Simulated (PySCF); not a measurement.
Timings for C6H11As: PBE and PBE0

C6H11As (SMILES C=CC(=C)C[AsH]C) has 18 atoms, and is taken here as neutral and with spin multiplicity 1. An NMR calculation at the PBE0/pcSseg-1 level (198 basis functions) needed 29 s in PySCF, on 1 thread of an Arm Neoverse V1. Every run below took under a minute.

Neighbour distances: C–As 1.97 to 2.00 Å, C–C 1.34 to 1.50 Å, As–H 1.53 Å, C–H 1.09 to 1.10 Å. NMR calculations, run with PySCF 2.14.0 (with in-house routines). Settings: pcSseg-1 (198 functions); density fitting. Hardware for each run: 1 thread of an Arm Neoverse V1.

Method  Mean C shielding (ppm)  Mean H shielding (ppm)  HOMO–LUMO gap (eV)  Wall time  Notes
PBE     84.2                    27.66                   3.64                45 s
PBE0    87.9                    27.60                   5.57                29 s       continuum solvent, dichloromethane

No ratio is drawn from the two times, since the runs differ in settings.

Each time is the wall time of a single run on a shared host, where other jobs can slow it. The results hold for the settings shown, and need not be converged.
